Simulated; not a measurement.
# C8H18: results and run times by method

C8H18 (SMILES CCC(C)C(C)CC) has 26 atoms, and is taken here as neutral and with spin multiplicity 3, which need not be its ground state. A run at the MP2/pcseg-1 level (202 basis functions) took 5.6 min, on 1 thread of an Arm Neoverse V1. Every run below took under ten minutes.

Neighbour distances: C–C 1.53 to 1.55 Å, C–H 1.09 to 1.10 Å. Single point with forces, run with an electronic-structure code. Settings: def2-TZVP (356 functions); unrestricted. B3LYP-D4 took 3.1 min on 4 threads of an Arm Neoverse V1. Result: energy −315.56052 hartree, dipole 0.89 D.

Another geometry was used too. Neighbour distances: C–C 1.52 to 1.54 Å, C–H 1.09 to 1.10 Å. Single point with forces, computed with an electronic-structure code. Settings: pcseg-1 (202 functions); unrestricted. MP2 (8 frozen orbitals) took 5.6 min on 1 thread of an Arm Neoverse V1. Result: energy −314.16132 hartree, correlation energy −1.16601 hartree.

The MP2/pcseg-1 run was launched with `dft run run.yaml --threads 1 --pin off --max-ram 2610MiB --events-out events.jsonl --progress --plain --runs-dir runs`.

Each time is the wall time of a single run on a host shared with other jobs, which makes it rough. The program was a development build of December 2026, and later builds may differ in speed. Unless noted, its times include a search for a lower state from other starts. Results belong to these settings; their convergence is not shown here.
